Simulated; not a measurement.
# How long does r²SCAN take for C4H6Zn?

C4H6Zn (SMILES CCC#[C][ZnH]) has 11 atoms, and is taken here as neutral and with spin multiplicity 1. A run at the r²SCAN-D4/def2-SVP level (117 basis functions) needed 6.6 s, on 2 threads of an AMD EPYC (Zen 3).

Neighbour distances: Zn–C 1.91 Å, C–C 1.21 to 1.53 Å, Zn–H 1.50 Å, C–H 1.09 Å. Single points, run with an electronic-structure code. Each one ran with 2 threads of an AMD EPYC (Zen 3).

| Method | Basis | Energy (hartree) | Wall time | Notes |
| --- | --- | --- | --- | --- |
| r²SCAN-D4 | def2-SVP (117 functions) | −1934.87585 | 6.6 s | no search from other starts |
| HF | STO-3G (44 functions) | −1910.21484 | 16 s |  |

No cost ratio is given, since the runs differ in settings.

The r²SCAN-D4/def2-SVP run was launched with `dft run input.yaml --threads 2 --pin off --max-ram 4350MiB --events-out events.jsonl --progress --plain --runs-dir runs`.

Each time is the wall time of a single run on a shared host, where other jobs can slow it. The program was a development build of December 2026, and later builds may differ in speed. Unless noted, its times include a search for a lower state from other starts. Results belong to these settings; their convergence is not shown here.
